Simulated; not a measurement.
# How long does r²SCAN take for Sc3B2N?

The system is a crystal of composition Sc3B2N. A run at the r²SCAN level (6 atoms, 10×10×10 k mesh) took 56 s, on 1 thread of an Intel Xeon Platinum 8259CL (Cascade Lake). Every run below took under five minutes.

Cell: 6 atoms, space group Cmmm, edges of 7.314, 7.314 and 3.387 Å, angles of 90°, 90° and 155°, 12.78 Å³ per atom. Single points with forces and stress, computed with an electronic-structure code. Settings: a 10×10×10 k mesh; no spin polarisation. Hardware for each run: 1 thread of an Intel Xeon Platinum 8259CL (Cascade Lake).

| Method | Basis | Gap (eV) | Pressure (GPa) | Largest force (eV/Å) | Wall time | Notes |
| --- | --- | --- | --- | --- | --- | --- |
| PBE | PAW, 420 eV | none | 0.0 | 0.002 | 2.7 min | also bands on a path, DOS, Bader charges, populations and fields on a grid |
| r²SCAN | PAW, 500 eV | none | −0.6 | 0.132 | 56 s |  |

No cost ratio is given, since the runs differ in settings.

The r²SCAN run was launched with `dft run input.yaml --threads 1 --pin off --max-ram 2560MiB --backend cpu --events-out ev --progress --plain --runs-dir out`.

Each time is the wall time of a single run on a shared host, where other jobs can slow it. The times of the program are those of a development build of December 2026. The results hold for the settings shown, and need not be converged.
